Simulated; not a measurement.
# What BLYP and CCSD(T) cost for C2H9AlOS

C2H9AlOS (SMILES [CH3][Al-]([CH3])([OH])[SH2+]) has 14 atoms, and is taken here as neutral and with spin multiplicity 1. A run at the CCSD(T)/def2-TZVPP level (303 basis functions) finished in 12 min, on 4 threads of an Arm Neoverse V2.

Neighbour distances include: Al–S 2.63 Å, Al–O 1.73 Å, Al–C 1.96 Å, S–H 1.34 Å. Single points, run with an electronic-structure code. Each run used 4 threads of an Arm Neoverse V2.

| Method | Basis | Energy (hartree) | Correlation energy (hartree) | HOMO–LUMO gap (eV) | Dipole (D) | Wall time | Notes |
| --- | --- | --- | --- | --- | --- | --- | --- |
| BLYP-D4 | def2-TZVPP (303 functions) | −797.59689 | – | 4.49 | – | 2.3 s |  |
| revPBE-D4 | def2-TZVPP (303 functions) | −797.49253 | – | 4.52 | – | 2.4 s |  |
| B97M-V | def2-TZVPP (303 functions) | −797.46478 | – | 5.06 | – | 11 s |  |
| r²SCAN-D4 | def2-TZVPP (303 functions) | −797.50569 | – | 5.07 | 2.61 | 6.0 s | also forces |
| CAM-B3LYP-D4 | def2-TZVPP (303 functions) | −797.59792 | – | 9.32 | – | 4.3 s |  |
| HSE06-D4 | def2-TZVPP (303 functions) | −797.19146 | – | 6.05 | – | 4.1 s |  |
| PBE0-D4 | def2-TZVPP (303 functions) | −797.21459 | – | 6.83 | – | 3.8 s |  |
| B2PLYP | def2-TZVPP (303 functions) | −797.27163 | – | – | – | 6.5 s | 13 frozen orbitals |
| MP2 | def2-QZVPP (581 functions) | −796.43010 | −0.94970 | – | – | 28 s | 13 frozen orbitals |
| RPA@PBE | def2-TZVPP (303 functions) | −796.88664 | −1.48943 | – | – | 7.0 s | 13 frozen orbitals |
| CCSD(T) | def2-TZVPP (303 functions) | −796.43228 | −0.97824 | – | – | 12 min | 13 frozen orbitals |

With matching settings and hardware, B2PLYP/def2-TZVPP took about 2.8 times as long as BLYP-D4/def2-TZVPP, RPA@PBE/def2-TZVPP about 3.0 times and CCSD(T)/def2-TZVPP about 310 times. No ratio to BLYP-D4/def2-TZVPP is drawn for r²SCAN-D4/def2-TZVPP or MP2/def2-QZVPP, since the runs differ in settings.

The CCSD(T)/def2-TZVPP run was launched with `dft run in.yaml --threads 4 --pin off --events-out ev --progress --plain --max-ram 10444MiB`.

Each time is the wall time of a single run on a shared host, where other jobs can slow it. The program was a development build of December 2026, and later builds may differ in speed. Unless noted, its times include a search for a lower state from other starts. Results belong to these settings; their convergence is not shown here.
